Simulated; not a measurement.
# What PBE and CCSD(T) cost for Mg2S2

Mg2S2 has 4 atoms, and is taken here with a charge of −1 and with spin multiplicity 4, which need not be its ground state. A run at the CCSD(T)/def2-SVPD level (96 basis functions) finished in 10 s, on 4 threads of an Intel Xeon Platinum 8488C (Sapphire Rapids), building on an earlier run.

Neighbour distances: Mg–S 2.42 Å, Mg–Mg 3.26 Å. Single points, computed with an electronic-structure code. Settings: unrestricted; no search from other starts. Hardware for each run: 4 threads of an Intel Xeon Platinum 8488C (Sapphire Rapids).

| Method | Basis | Energy (hartree) | Correlation energy (hartree) | Wall time | Notes |
| --- | --- | --- | --- | --- | --- |
| BLYP-D4 | def2-TZVPD (162 functions) | −1196.71428 | – | 2.5 s | started from an earlier run |
| PBE-D4 | def2-TZVPD (162 functions) | −1196.11733 | – | 2.4 s | started from an earlier run |
| r²SCAN-D4 | def2-TZVPD (162 functions) | −1196.59980 | – | 4.8 s | started from an earlier run |
| HF | 6-31G (52 functions) | −1194.31580 | – | 0.55 s |  |
| HSE06-D4 | def2-TZVPD (162 functions) | −1196.18824 | – | 3.7 s | started from an earlier run |
| PBE0-D4 | def2-TZVPD (162 functions) | −1196.21354 | – | 4.1 s | started from an earlier run |
| r²SCAN0-D4 | def2-TZVPD (162 functions) | −1196.57676 | – | 7.5 s | started from an earlier run |
| MP2 | def2-TZVPD (162 functions) | −1195.14530 | −0.70432 | 6.0 s | 12 frozen orbitals; started from an earlier run |
| RPA@PBE | def2-TZVPD (162 functions) | −1195.56043 | −1.16859 | 4.4 s | 12 frozen orbitals; started from an earlier run |
| CCSD(T) | def2-SVPD (96 functions) | −1194.41020 | −0.37024 | 10 s | 12 frozen orbitals; started from an earlier run |

No ratio to PBE-D4/def2-TZVPD is drawn for the higher levels, because of different settings or a start from an earlier run. The highest filled level lies above zero in at least one run, where the extra charge is then held only by the finite basis.

The CCSD(T)/def2-SVPD run was launched with `dft run in.yaml --threads 4 --pin off --events-out ev --progress --plain --max-ram 3916MiB`.

Each time is the wall time of a single run on a host shared with other jobs, which makes it rough. The times of the program are those of a development build of December 2026. The results hold for the settings shown, and need not be converged.
